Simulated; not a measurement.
# Ag4F3: results and run times by method

Ag4F3 has 7 atoms, and is taken here with a charge of +1 and with spin multiplicity 1. A run at the RPA@PBE/def2-TZVP level (253 basis functions) needed 16 s, on 4 threads of an Arm Neoverse V1, building on an earlier run.

Neighbour distances: Ag–Ag 3.19 Å, Ag–F 2.21 to 2.34 Å. Single points, computed with an electronic-structure code. Settings: def2-TZVP (253 functions); no search from other starts; core potential; started from an earlier run. Each one ran with 4 threads of an Arm Neoverse V1.

| Method | Energy (hartree) | Correlation energy (hartree) | HOMO–LUMO gap (eV) | Wall time | Notes |
| --- | --- | --- | --- | --- | --- |
| PBE-D4 | −887.25467 | – | 2.12 | 5.5 s | also forces |
| r²SCAN-D4 | −887.57051 | – | 2.60 | 9.5 s |  |
| B3LYP-D4 | −887.71706 | – | 4.14 | 8.0 s |  |
| HSE06-D4 | −887.17264 | – | 4.00 | 8.0 s |  |
| PBE0-D4 | −887.18919 | – | 4.78 | 9.5 s |  |
| B2PLYP | −886.76841 | – | – | 15 s | 3 frozen orbitals |
| MP2 | −885.48487 | −2.62330 | – | 9.0 s | 3 frozen orbitals |
| RPA@PBE | −886.26709 | −3.55544 | – | 16 s | 3 frozen orbitals |

No ratio to PBE-D4 is drawn for the higher levels, since the runs differ in settings.

The RPA@PBE run was launched with `dft run in.yaml --threads 4 --pin off --events-out ev --progress --plain --max-ram 4787MiB`.

Each time is the wall time of a single run on a host shared with other jobs, which makes it rough. The times of the program are those of a development build of December 2026. The results hold for the settings shown, and need not be converged.
